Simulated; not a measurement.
# What PBE0 and CCSD(T) cost for C2H4AlF3O

C2H4AlF3O has 11 atoms, and is taken here as neutral and with spin multiplicity 1. A run at the CCSD(T)/def2-SVP level (122 basis functions) needed 30 s, on 2 threads of an Arm Neoverse V2. Every run below took under a minute.

Neighbour distances include: Al–F 1.66 to 1.67 Å, Al–O 1.93 Å, C–O 1.23 Å, C–C 1.47 Å. Single points, run with an electronic-structure code. Hardware for each run: 2 threads of an Arm Neoverse V2.
- PBE0 (def2-SVPD, 188 functions; also forces): 8.1 s; energy −695.09616 hartree, HOMO–LUMO gap 7.11 eV, dipole 6.71 D
- MP2 (def2-TZVPP, 284 functions; 11 frozen orbitals): 9.6 s; energy −695.03823 hartree, correlation energy −1.39045 hartree
- CCSD(T) (def2-SVP, 122 functions; 11 frozen orbitals): 30 s; energy −694.12483 hartree, correlation energy −1.12720 hartree

No ratio to PBE0/def2-SVPD is drawn for MP2/def2-TZVPP or CCSD(T)/def2-SVP, since the runs differ in settings.

The CCSD(T)/def2-SVP run was launched with `dft run input.yaml --threads 2 --pin off --max-ram 5220MiB --events-out events.jsonl --progress --plain --runs-dir runs`.

Times are wall-clock times, each measured once on a host shared with other jobs, which makes it rough. The program was a development build of December 2026, and later builds may differ in speed. Unless noted, its times include a search for a lower state from other starts. The results hold for the settings shown, and need not be converged.
